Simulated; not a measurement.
# How long does PBE0 take for C3H5Au?

C3H5Au (SMILES C=[C](C)[Au]) has 9 atoms, and is taken here as neutral and with spin multiplicity 3, which need not be its ground state. A run at the PBE0/def2-TZVPD level (199 basis functions) finished in 46 s, on 2 threads of an AMD EPYC (Zen 3).

Neighbour distances: Au–C 2.01 Å, C–C 1.34 to 1.50 Å, C–H 1.09 to 1.10 Å. Single point, computed with an electronic-structure code. Settings: def2-TZVPD (199 functions); unrestricted; core potential. PBE0 took 46 s on 2 threads of an AMD EPYC (Zen 3). Result: energy −252.81741 hartree.

Another geometry was used too. Neighbour distances: Au–C 2.03 Å, C–C 1.32 to 1.50 Å, C–H 1.08 to 1.09 Å. Single point, run with an electronic-structure code. Settings: def2-SVP (99 functions); unrestricted; no search from other starts; core potential. r²SCAN-D4 took 24 s on 2 threads of an AMD EPYC (Zen 3). Result: energy −252.81583 hartree.

The PBE0/def2-TZVPD run was launched with `dft run input.yaml --threads 2 --pin off --max-ram 4350MiB --events-out events.jsonl --progress --plain --runs-dir runs`.

Times are wall-clock times, each measured once on a shared host, where other jobs can slow it. The times of the program are those of a development build of December 2026. Unless noted, its times include a search for a lower state from other starts. Results belong to these settings; their convergence is not shown here.
